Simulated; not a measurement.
# The cost of calculations on C5H4ClPS

C5H4ClPS (SMILES Sc1ccc(Cl)pc1) has 12 atoms, and is taken here as neutral and with spin multiplicity 1. A run at the r²SCAN-D4/def2-SVP level (144 basis functions) finished in 5.4 s, on 2 threads of an Arm Neoverse V1. Every run below took under ten seconds.

Neighbour distances include: C–Cl 1.74 Å, C–S 1.77 Å, C–P 1.73 to 1.74 Å, C–C 1.38 to 1.39 Å. Single points, run with an electronic-structure code. Each one ran with 2 threads of an Arm Neoverse V1.
- r²SCAN-D4 (def2-SVP, 144 functions; no search from other starts): 5.4 s; energy −1391.96496 hartree, HOMO–LUMO gap 3.24 eV
- HF (STO-3G, 56 functions): 0.48 s; energy −1373.99156 hartree

No cost ratio is given, since the runs differ in settings.

The r²SCAN-D4/def2-SVP run was launched with `dft run input.yaml --threads 2 --pin off --max-ram 5220MiB --events-out events.jsonl --progress --plain --runs-dir runs`.

Times are wall-clock times, each measured once on a host shared with other jobs, which makes it rough. The program was a development build of December 2026, and later builds may differ in speed. Unless noted, its times include a search for a lower state from other starts. Results belong to these settings; their convergence is not shown here.
